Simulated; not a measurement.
# Timings for C6H5NO2: r²SCAN, CCSD(T) and more

C6H5NO2 (SMILES C#CC(O)=NC=CC=O) has 14 atoms, and is taken here as neutral and with spin multiplicity 1. A run at the CCSD(T)/def2-SVP level (151 basis functions) finished in 2.6 min, on 2 threads of an Intel Xeon at 2.5 GHz (Skylake/Cascade Lake). Every run below took under five minutes.

Neighbour distances include: C–O 1.21 to 1.34 Å, C–N 1.29 to 1.38 Å, C–C 1.21 to 1.46 Å, O–H 0.97 Å. Single points, computed with an electronic-structure code. Each run used 2 threads of an Intel Xeon at 2.5 GHz (Skylake/Cascade Lake).

| Method | Basis | Energy (hartree) | Correlation energy (hartree) | Wall time | Notes |
| --- | --- | --- | --- | --- | --- |
| MP2 | def2-TZVPP (349 functions) | −435.94349 | −1.58250 | 57 s | 9 frozen orbitals |
| CCSD(T) | def2-SVP (151 functions) | −435.23627 | −1.38136 | 2.6 min | 9 frozen orbitals |

No cost ratio is given, since the runs differ in settings.

Another geometry was used too. Neighbour distances include: C–O 1.21 to 1.34 Å, C–N 1.27 to 1.35 Å, C–C 1.20 to 1.44 Å, O–H 0.97 Å. Single point, computed with an electronic-structure code. Settings: def2-SVP (151 functions); no search from other starts. r²SCAN-D4 took 6.0 s on 2 threads of an Intel Xeon at 2.5 GHz (Skylake/Cascade Lake). Result: energy −436.16605 hartree, HOMO–LUMO gap 2.87 eV.

The CCSD(T)/def2-SVP run was launched with `dft run input.yaml --threads 2 --pin off --max-ram 5220MiB --events-out events.jsonl --progress --plain --runs-dir runs`.

Each time is the wall time of a single run on a host shared with other jobs, which makes it rough. The program was a development build of December 2026, and later builds may differ in speed. Unless noted, its times include a search for a lower state from other starts. The results hold for the settings shown, and need not be converged.
